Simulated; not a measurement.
Timings for C3H2AlMg: HF and r²SCAN

C3H2AlMg has 7 atoms, and is taken here with a charge of −1 and with spin multiplicity 1. A run at the r²SCAN-D4/def2-SVPD level (121 basis functions) needed 2.1 s, on 2 threads of an Arm Neoverse V2. Every run below took under ten seconds.

Neighbour distances include: Mg–Al 2.73 Å, Al–C 1.95 Å, Mg–C 2.54 to 2.56 Å, C–C 1.25 to 1.40 Å. Single points, computed with an electronic-structure code. Each one ran with 2 threads of an Arm Neoverse V2.

Method     Basis                      Energy (hartree)  Wall time  Notes
r²SCAN-D4  def2-SVPD (121 functions)  −557.61990        2.1 s      no search from other starts
HF         STO-3G (35 functions)      −549.06127        0.12 s

No cost ratio is given, since the runs differ in settings.

The r²SCAN-D4/def2-SVPD run was launched with:
    dft run input.yaml --threads 2 --pin off --max-ram 4350MiB --events-out events.jsonl --progress --plain --runs-dir runs

Times are wall-clock times, each measured once on a shared host, where other jobs can slow it. The program was a development build of December 2026, and later builds may differ in speed. Unless noted, its times include a search for a lower state from other starts. The results hold for the settings shown, and need not be converged.
